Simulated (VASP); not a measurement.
# The cost of calculations on ErCuSi

The system is a crystal of composition ErCuSi. A run at the r²SCAN level (3 atoms, 8×8×7 k mesh) needed 37 min in VASP, with 1 MPI rank on an Intel Xeon.

Cell: 3 atoms, space group P-6m2, edges of 4.113, 4.113 and 3.683 Å, angles of 90°, 90° and 120°, 17.99 Å³ per atom. Single points with forces, stress and populations, computed with VASP 6.6.1. Settings: an 8×8×7 k mesh; spin-polarised. Hardware for each run: 1 MPI rank on an Intel Xeon.
- LDA (plane waves to 600 eV with PAW (Cu, Er, Si)): 6.3 min; no gap, pressure −4.0 GPa, net moment 2.54 μB
- r²SCAN (plane waves to 800 eV with PAW (Cu, Er, Si)): 37 min; no gap, pressure 1.7 GPa, net moment 2.83 μB

No cost ratio is given, since the runs differ in settings. The time of r²SCAN includes a first step with PBE, which took 20 min.

Each step of the r²SCAN run was launched with `mpirun -np 1 vasp_std > vasp.out`.

Each time is the wall time of a single run on a shared host, where other jobs can slow it. Some runs may not have reached the lowest state. The results hold for the settings shown, and need not be converged.
